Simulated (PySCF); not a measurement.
# CH4GaNO at 2 levels of theory: results, times and hardware

CH4GaNO has 8 atoms, and is taken here as neutral and with spin multiplicity 1. An NMR calculation at the PBE0/pcSseg-1 level (112 basis functions) took 13 s in PySCF, on 1 thread of an Arm Neoverse V1. Every run below took under a minute.

Neighbour distances include: Ga–O 2.10 Å, C–O 1.17 Å, C–N 1.18 Å, Ga–H 1.54 to 1.56 Å. NMR calculations with field gradients, computed with PySCF 2.14.0 (with in-house routines). Settings: density fitting. Hardware for each run: 1 thread of an Arm Neoverse V1.

| Method | Basis | Mean C shielding (ppm) | Mean H shielding (ppm) | HOMO–LUMO gap (eV) | Wall time |
| --- | --- | --- | --- | --- | --- |
| BHandHLYP | cc-pVTZ (189 functions) | 66.7 | 27.50 | 9.32 | 26 s |
| PBE0 | pcSseg-1 (112 functions) | 65.7 | 27.18 | 7.20 | 13 s |

No cost ratio is given, since the runs differ in settings.

Times are wall-clock times, each measured once on a host shared with other jobs, which makes it rough. The results hold for the settings shown, and need not be converged.
